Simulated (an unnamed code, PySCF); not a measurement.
# What CCSD(T) cost for C5H12N

C5H12N (SMILES CC1CC[NH2+]C1) has 18 atoms, and is taken here with a charge of +1 and with spin multiplicity 1. A run at the CCSD(T)/def2-SVP level (144 basis functions) took 46 s in the unnamed code, on 2 threads of an Intel Xeon at 2.7 GHz.

Neighbour distances: C–N 1.49 Å, C–C 1.53 to 1.55 Å, N–H 1.02 to 1.03 Å, C–H 1.09 Å. NMR calculations with field gradients, run with PySCF 2.14.0 (with in-house routines). Settings: density fitting. Each one ran with 1 thread of an Arm Neoverse V2.
- PW91 (Sadlej pVTZ, 252 functions): mean C shielding 150.4 ppm, mean H shielding 28.73 ppm, HOMO–LUMO gap 6.81 eV
- PBE0 (pcSseg-1, 162 functions; also fields on a grid): mean C shielding 146.2 ppm, mean H shielding 28.67 ppm, HOMO–LUMO gap 9.50 eV

Another geometry was used too. Neighbour distances: C–N 1.53 to 1.54 Å, C–C 1.53 to 1.54 Å, N–H 1.03 Å, C–H 1.11 Å. Single points, run with the unnamed code. Hardware for each run: 2 threads of an Intel Xeon at 2.7 GHz.
- MP2 (def2-TZVPP, 354 functions; 6 frozen orbitals): 25 s; energy −251.72413 hartree, correlation energy −1.06632 hartree
- CCSD(T) (def2-SVP, 144 functions; 6 frozen orbitals): 46 s; energy −251.36391 hartree, correlation energy −0.97947 hartree

No ratio is drawn from the two times, since the runs differ in settings.

Neighbour distances: C–N 1.49 Å, C–C 1.53 to 1.55 Å, N–H 1.02 to 1.03 Å, C–H 1.09 Å. Single point, computed with the unnamed code. Settings: def2-SVP (144 functions); no search from other starts. r²SCAN-D4 took 3.3 s on 2 threads of an Intel Xeon at 2.7 GHz. Result: energy −251.93155 hartree.

The CCSD(T)/def2-SVP run was launched with `dft run input.yaml --threads 2 --pin off --max-ram 5220MiB --events-out events.jsonl --progress --plain --runs-dir runs`.

Times are wall-clock times, each measured once on a shared host, where other jobs can slow it. The unnamed code was a development build of December 2026, and later builds may differ in speed. Unless noted, its times include a search for a lower state from other starts. Results belong to these settings; their convergence is not shown here.
